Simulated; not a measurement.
The cost of calculations on C6H18HfN3

C6H18HfN3 has 28 atoms, and is taken here as neutral and with spin multiplicity 2. A run at the CCSD(T)/def2-SVP level (239 basis functions) finished in 24 s, on one NVIDIA H100 GPU and 4 threads of an AMD EPYC 7R13 (Zen 3). Every run below took under a minute.

Neighbour distances: Hf–N 2.05 Å, Hf–C 3.04 to 3.14 Å, C–N 1.44 Å, C–H 1.10 to 1.11 Å. Single points, computed with an electronic-structure code. Settings: unrestricted; core potential. Hardware for each run: one NVIDIA H100 GPU and 4 threads of an AMD EPYC 7R13 (Zen 3).

Method     Basis                     Energy (hartree)  Dipole (D)  Wall time  Notes
LDA        def2-TZVPP                −448.22033        0.09        3.7 s      also forces
PBE-D4     def2-TZVPP                −451.44720        0.09        3.8 s      also forces
B97M-V     def2-TZVPP                −451.92448        0.06        7.6 s      also forces
r²SCAN-D4  def2-TZVPP                −451.72836        0.08        5.4 s      also forces
B3LYP-D4   def2-TZVPP                −452.01294        0.07        4.4 s      also forces
PBE0-D4    def2-TZVPP                −451.45882        0.10        4.2 s      also forces
ωB97M-V    def2-TZVPP                −451.64611        0.06        7.5 s      also forces
B2PLYP     def2-TZVPP                −451.47225        –           4.9 s
MP2        def2-TZVPP                −450.71517        –           4.4 s
CCSD(T)    def2-SVP (239 functions)  −450.00366        –           24 s

No ratio to PBE-D4/def2-TZVPP is drawn for the higher levels, because of different settings or searches for a lower state.

Times are wall-clock times, each measured once on a shared host, where other jobs can slow it. Other jobs may have used the GPU too. The times of the program are those of a development build of December 2026. Unless noted, its times include a search for a lower state from other starts. The results hold for the settings shown, and need not be converged.
